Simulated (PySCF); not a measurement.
# C7H17GeNO at 2 levels of theory: results, times and hardware

C7H17GeNO (SMILES COC1CC(N(C)C)[CH]1[GeH3]) has 27 atoms, and is taken here as neutral and with spin multiplicity 1. An NMR calculation at the PBE0/6-31G* level (192 basis functions) finished in 50 s in PySCF, on 1 thread of an Arm Neoverse V1. Every run below took under five minutes.

Neighbour distances include: Ge–C 1.96 Å, C–O 1.40 Å, C–N 1.44 to 1.45 Å, C–C 1.53 to 1.56 Å. NMR calculation, computed with PySCF 2.14.0 (with in-house routines). Settings: 6-31G* (192 functions); density fitting. PBE0 took 50 s on 1 thread of an Arm Neoverse V1. Result: mean C shielding 150.8 ppm, mean H shielding 29.59 ppm, HOMO–LUMO gap 7.11 eV.

Another geometry was used too. Neighbour distances include: Ge–C 1.96 Å, C–O 1.40 to 1.41 Å, C–N 1.46 to 1.47 Å, C–C 1.54 to 1.55 Å. NMR calculation, run with PySCF 2.14.0 (with in-house routines). Settings: 6-31G* (192 functions); density fitting. HSE06 took 79 s on 1 thread of an Arm Neoverse V1. Result: mean C shielding 149.7 ppm, mean H shielding 29.61 ppm, HOMO–LUMO gap 6.77 eV.

Times are wall-clock times, each measured once on a shared host, where other jobs can slow it. The results hold for the settings shown, and need not be converged.
